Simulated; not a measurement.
# CH2SeSi at 6 levels of theory: results, times and hardware

CH2SeSi has 5 atoms, and is taken here as neutral and with spin multiplicity 1. A run at the CCSD(T)/def2-TZVPP level (149 basis functions) finished in 26 s, on 2 threads of an Arm Neoverse V1. Every run below took under a minute.

Neighbour distances include: Si–Se 2.55 Å, C–Se 1.79 Å, Si–C 1.84 Å, Si–H 1.53 Å. Single points, computed with an electronic-structure code. Settings: def2-TZVPP (149 functions). Hardware for each run: 2 threads of an Arm Neoverse V1.

| Method | Energy (hartree) | Correlation energy (hartree) | HOMO–LUMO gap (eV) | Wall time | Notes |
| --- | --- | --- | --- | --- | --- |
| PBE-D4 | −2729.74672 | – | – | 1.6 s |  |
| r²SCAN-D4 | −2730.23425 | – | – | 3.1 s |  |
| B3LYP-D4 | −2730.35930 | – | – | 2.3 s |  |
| PBE0-D4 | −2729.84301 | – | 3.23 | 2.2 s |  |
| ωB97M-V | −2730.12060 | – | – | 8.0 s |  |
| CCSD(T) | −2728.32510 | −0.58888 | – | 26 s | 15 frozen orbitals |

On like hardware and at like settings, r²SCAN-D4 took about 1.9 times as long as PBE-D4, ωB97M-V about 5.0 times and CCSD(T) about 16 times.

The CCSD(T) run was launched with `dft run in.yaml --threads 2 --pin off --events-out ev --progress --plain --max-ram 4352MiB`.

Each time is the wall time of a single run on a shared host, where other jobs can slow it. The program was a development build of December 2026, and later builds may differ in speed. Unless noted, its times include a search for a lower state from other starts. Results belong to these settings; their convergence is not shown here.
